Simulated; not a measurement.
The cost of calculations on AlSi64C63

The system is a supercell of composition AlSi64C63. A run at the HSE06 level (128 atoms, 1×1×1 shifted k mesh) needed 86 s, on one NVIDIA H100 GPU and 4 threads of an AMD EPYC 7R13 (Zen 3), building on an earlier run. Every run below took under five minutes.

Cell: 128 atoms, edges of 12.388 Å, angles of 60°, 10.50 Å³ per atom. Single points with forces, run with an electronic-structure code. Settings: spin-polarised; total moment held. Each one ran with one NVIDIA H100 GPU and 4 threads of an AMD EPYC 7R13 (Zen 3).

Method  Basis                         k mesh         Gap (eV)  Largest force (eV/Å)  Net moment (μB)  Wall time  Notes
PBE     PAW (an earlier set), 420 eV  1×1×1 shifted  0.24      0.013                 1.00             4.8 s      started from an earlier run
r²SCAN  PAW (an earlier set), 500 eV  2×2×2 shifted  0.04      0.327                 1.00             14 s
HSE06   PAW (an earlier set), 420 eV  1×1×1 shifted  –         0.260                 –                86 s       started from an earlier run; also populations, field gradients and analysis of states

No ratio to PBE is drawn for r²SCAN or HSE06, since the runs differ in settings. At one k point in this cell, the results of HSE06 may be off.

Times are wall-clock times, each measured once on a shared host, where other jobs can slow it. Other jobs may have used the GPU too. The program was a development build of December 2026, and later builds may differ in speed. With spin, its times can include a search for a lower state. Gaps lie between the cell's highest filled and lowest empty level on the k mesh. The results hold for the settings shown, and need not be converged.
